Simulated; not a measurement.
# What PBE and MP2 cost for W4B4

W4B4 has 8 atoms, and is taken here as neutral and with spin multiplicity 3, which need not be its ground state. A run at the MP2/def2-TZVP level (284 basis functions) needed 44 s, on 4 threads of an AMD EPYC 7R43 (Zen 3), building on an earlier run. Every run below took under five minutes.

Neighbour distances: W–W 2.41 to 3.73 Å, W–B 2.05 to 2.73 Å, B–B 1.64 to 1.83 Å. Single points, computed with an electronic-structure code. Settings: def2-TZVP (284 functions); unrestricted; no search from other starts; core potential; started from an earlier run. Each one ran with 4 threads of an AMD EPYC 7R43 (Zen 3).

| Method | Energy (hartree) | Correlation energy (hartree) | Wall time | Notes |
| --- | --- | --- | --- | --- |
| PBE-D4 | −367.75638 | – | 15 s |  |
| revPBE-D4 | −368.02883 | – | 14 s |  |
| r²SCAN-D4 | −367.76172 | – | 76 s |  |
| CAM-B3LYP-D4 | −367.25089 | – | 35 s |  |
| PBE0-D4 | −367.49189 | – | 38 s |  |
| MP2 | −366.05343 | −2.12647 | 44 s | 4 frozen orbitals |

No ratio to PBE-D4 is drawn for the higher levels, because of a start from an earlier run. ⟨S²⟩ of the unrestricted determinant reaches 5.79, against 2.00 for a pure spin state.

The MP2 run was launched with `dft run in.yaml --threads 4 --pin off --events-out ev --progress --plain --max-ram 4787MiB`.

Times are wall-clock times, each measured once on a shared host, where other jobs can slow it. The program was a development build of December 2026, and later builds may differ in speed. Results belong to these settings; their convergence is not shown here.
